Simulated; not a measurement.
# What PBE and r²SCAN cost for Ga2Si3

The system is a crystal of composition Ga2Si3. A relaxation of cell and atoms at the r²SCAN level (5 atoms, 6×6×4 k mesh) finished in 96 s, on 1 thread of an Arm Neoverse V1. Every run below took under five minutes.

Starting cell: 5 atoms, space group P-3m1, edges of 3.869, 3.869 and 6.020 Å, angles of 90°, 90° and 120°, 15.61 Å³ per atom. Relaxations of cell and atoms, computed with an electronic-structure code. Settings: a 6×6×4 k mesh; no spin polarisation.
- PBE (plane waves to 420 eV with PAW): 43 s on 1 thread of an AMD EPYC 7R43 (Zen 3); relaxed volume 18.56 Å³/atom, no gap
- r²SCAN (plane waves to 500 eV with PAW): 96 s on 1 thread of an Arm Neoverse V1; relaxed volume 18.24 Å³/atom, no gap

No ratio is drawn from the two times, since the runs differ in hardware and settings.

The r²SCAN run was launched with `dft run input.yaml --threads 1 --pin off --max-ram 2560MiB --backend cpu --events-out ev --progress --plain --runs-dir out`.

Times are wall-clock times, each measured once on a shared host, where other jobs can slow it. The times of the program are those of a development build of December 2026. Results belong to these settings; their convergence is not shown here.
